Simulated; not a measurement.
# What PBE and CCSD(T) cost for LiSi2H3F

LiSi2H3F has 7 atoms, and is taken here with a charge of −1 and with spin multiplicity 1. A run at the CCSD(T)/def2-TZVPPD level (209 basis functions) needed 85 s, on 2 threads of an Arm Neoverse V1.

Neighbour distances: Si–Si 2.19 Å, Li–Si 2.75 to 2.98 Å, Li–F 1.63 Å, Si–H 1.50 to 1.55 Å. Single points, computed with an electronic-structure code. Settings: def2-TZVPPD (209 functions). Hardware for each run: 2 threads of an Arm Neoverse V1.

| Method | Energy (hartree) | Correlation energy (hartree) | HOMO–LUMO gap (eV) | Wall time | Notes |
| --- | --- | --- | --- | --- | --- |
| PBE-D4 | −687.89293 | – | – | 3.7 s |  |
| r²SCAN-D4 | −688.19925 | – | – | 6.5 s |  |
| B3LYP-D4 | −688.36743 | – | – | 4.5 s |  |
| PBE0-D4 | −687.94351 | – | 4.00 | 4.1 s |  |
| ωB97M-V | −688.21552 | – | – | 16 s |  |
| CCSD(T) | −687.24203 | −0.63606 | – | 85 s | 11 frozen orbitals |

With matching settings and hardware, r²SCAN-D4 took about 1.8 times as long as PBE-D4, ωB97M-V about 4.2 times and CCSD(T) about 23 times.

The CCSD(T) run was launched with `dft run in.yaml --threads 2 --pin off --events-out ev --progress --plain --max-ram 4352MiB`.

Times are wall-clock times, each measured once on a shared host, where other jobs can slow it. The program was a development build of December 2026, and later builds may differ in speed. Unless noted, its times include a search for a lower state from other starts. The results hold for the settings shown, and need not be converged.
